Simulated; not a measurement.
# What HF and r²SCAN cost for CH2AlGaSi

CH2AlGaSi has 6 atoms, and is taken here as neutral and with spin multiplicity 1. A run at the r²SCAN-D4/def2-SVP level (92 basis functions) needed 2.3 s, on 2 threads of an Arm Neoverse V1. Every run below took under ten seconds.

Neighbour distances: Ga–C 2.16 Å, Al–Si 2.32 Å, Al–C 2.04 Å, C–H 1.13 Å. Single points, computed with an electronic-structure code. Each one ran with 2 threads of an Arm Neoverse V1.
- r²SCAN-D4 (def2-SVP, 92 functions; no search from other starts): 2.3 s; energy −2495.41414 hartree
- HF (STO-3G, 43 functions): 2.4 s; energy −2463.76296 hartree

No cost ratio is given, since the runs differ in settings.

The r²SCAN-D4/def2-SVP run was launched with `dft run input.yaml --threads 2 --pin off --max-ram 4350MiB --events-out events.jsonl --progress --plain --runs-dir runs`.

Each time is the wall time of a single run on a shared host, where other jobs can slow it. The times of the program are those of a development build of December 2026. Unless noted, its times include a search for a lower state from other starts. Results belong to these settings; their convergence is not shown here.
